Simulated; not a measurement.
# What PBE and HSE06 cost for NaZn63S64

The system is a supercell of composition NaZn63S64 with a charge of +1 per cell. A run at the HSE06 level (128 atoms, 1×1×1 shifted k mesh) took 5.7 min, on one NVIDIA H100 GPU and 4 threads of an AMD EPYC 7R13 (Zen 3), building on an earlier run.

Cell: 128 atoms, edges of 15.397 Å, angles of 60°, 20.16 Å³ per atom. Single points with forces, computed with an electronic-structure code. Settings: a 1×1×1 shifted k mesh; spin-polarised; total moment held. Hardware for each run: one NVIDIA H100 GPU and 4 threads of an AMD EPYC 7R13 (Zen 3).
- PBE (plane waves to 420 eV with PAW (an earlier set); started from an earlier run): 11 s; gap 0.05 eV, largest force 0.017 eV/Å, net moment 2.00 μB
- r²SCAN (plane waves to 500 eV with PAW (an earlier set)): 14 s; gap 0.07 eV, largest force 0.057 eV/Å, net moment 2.00 μB
- HSE06 (plane waves to 420 eV with PAW (an earlier set); started from an earlier run; also populations, field gradients and analysis of states): 5.7 min; largest force 0.097 eV/Å

No ratio to PBE is drawn for r²SCAN or HSE06, since the runs differ in settings. At one k point in this cell, the results of HSE06 may be off.

Each time is the wall time of a single run on a host shared with other jobs, which makes it rough. Other jobs may have used the GPU too. The times of the program are those of a development build of December 2026. With spin, its times can include a search for a lower state. Gaps lie between the cell's highest filled and lowest empty level on the k mesh. Results belong to these settings; their convergence is not shown here.
